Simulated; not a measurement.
# The cost of calculations on In3P3

In3P3 has 6 atoms, and is taken here with a charge of +1 and with spin multiplicity 2. A run at the CCSD(T)/def2-SVP level (132 basis functions) needed 2.3 min, on 4 threads of an Arm Neoverse V1, building on an earlier run. Every run below took under five minutes.

Neighbour distances: In–P 2.77 to 2.85 Å, P–P 2.13 Å. Single points, computed with an electronic-structure code. Settings: unrestricted; no search from other starts. Each one ran with 4 threads of an Arm Neoverse V1.

| Method | Basis | Energy (hartree) | Correlation energy (hartree) | Wall time | Notes |
| --- | --- | --- | --- | --- | --- |
| PBE-D4 | def2-TZVP (261 functions) | −1593.98095 | – | 12 s | core potential; started from an earlier run; also forces |
| r²SCAN-D4 | def2-TZVP (261 functions) | −1594.53805 | – | 29 s | core potential; started from an earlier run |
| HF | STO-3G (108 functions) | −18059.24501 | – | 9.5 s |  |
| LC-ωPBE | def2-TZVP (261 functions) | −1594.07975 | – | 40 s | core potential; started from an earlier run |
| PBE0-D4 | def2-TZVP (261 functions) | −1594.03064 | – | 38 s | core potential; started from an earlier run |
| PBE-QIDH | def2-TZVP (261 functions) | −1593.11491 | – | 49 s | 27 frozen orbitals; core potential; started from an earlier run |
| MP2 | def2-TZVP (261 functions) | −1590.98455 | −1.20241 | 29 s | 27 frozen orbitals; core potential; started from an earlier run |
| CCSD(T) | def2-SVP (132 functions) | −1590.02580 | −0.60622 | 2.3 min | 27 frozen orbitals; core potential; started from an earlier run |

No ratio to PBE-D4/def2-TZVP is drawn for the higher levels, since the runs differ in settings. ⟨S²⟩ of the unrestricted determinant reaches 1.84, against 0.75 for a pure spin state.

The CCSD(T)/def2-SVP run was launched with `dft run in.yaml --threads 4 --pin off --events-out ev --progress --plain --max-ram 4787MiB`.

Each time is the wall time of a single run on a host shared with other jobs, which makes it rough. The times of the program are those of a development build of December 2026. The results hold for the settings shown, and need not be converged.
